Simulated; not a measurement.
# What PBE and PBE0 cost for C2H9AlSi

C2H9AlSi has 13 atoms, and is taken here with a charge of −1 and with spin multiplicity 2. A run at the PBE0-D4/def2-TZVPD level (241 basis functions) finished in 8.0 s, on 4 threads of an Arm Neoverse V1, building on an earlier run. Every run below took under ten seconds.

Neighbour distances: Al–Si 2.47 Å, Al–C 1.96 Å, Si–H 1.50 Å, C–H 1.10 to 1.11 Å. Single points, run with an electronic-structure code. Settings: def2-TZVPD (241 functions); unrestricted; no search from other starts; started from an earlier run. Hardware for each run: 4 threads of an Arm Neoverse V1.

| Method | Energy (hartree) | Wall time |
| --- | --- | --- |
| PBE-D4 | −613.19203 | 5.5 s |
| r²SCAN-D4 | −613.49072 | 9.0 s |
| PBE0-D4 | −613.26141 | 8.0 s |

No ratio to PBE-D4 is drawn for r²SCAN-D4 or PBE0-D4, because of a start from an earlier run. The highest filled level lies above zero in at least one run, where the extra charge is then held only by the finite basis.

The PBE0-D4 run was launched with `dft run in.yaml --threads 4 --pin off --events-out ev --progress --plain --max-ram 3916MiB`.

Each time is the wall time of a single run on a host shared with other jobs, which makes it rough. The program was a development build of December 2026, and later builds may differ in speed. Results belong to these settings; their convergence is not shown here.
